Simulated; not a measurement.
Timings for C4H7Cl: BLYP, PBE0 and more

C4H7Cl has 12 atoms, and is taken here with a charge of +1 and with spin multiplicity 2. A run at the PBE0-D4/cc-pVTZ-DK level (252 basis functions) finished in 22 s, on 4 threads of an Arm Neoverse V1.

Neighbour distances: C–Cl 1.79 Å, C–C 1.33 to 1.52 Å, C–H 1.08 to 1.10 Å. Single points, run with an electronic-structure code. Hardware for each run: 4 threads of an Arm Neoverse V1.

Method          Basis                        Energy (hartree)  Wall time  Notes
BLYP            def2-SVP (109 functions)     −616.11391        4.1 s      unrestricted; also forces
PBE0-D4         cc-pVTZ-DK (252 functions)   −617.67227        22 s       restricted open-shell
r²SCANh-D3(BJ)  aug-pcseg-2 (395 functions)  −616.40528        2.5 min    unrestricted

No ratio to BLYP/def2-SVP is drawn for PBE0-D4/cc-pVTZ-DK or r²SCANh-D3(BJ)/aug-pcseg-2, since the runs differ in settings.

The PBE0-D4/cc-pVTZ-DK run was launched with:
    dft run in.yaml --threads 4 --pin off --events-out ev --progress --plain --max-ram 10444MiB

Each time is the wall time of a single run on a host shared with other jobs, which makes it rough. The program was a development build of December 2026, and later builds may differ in speed. Unless noted, its times include a search for a lower state from other starts. Results belong to these settings; their convergence is not shown here.
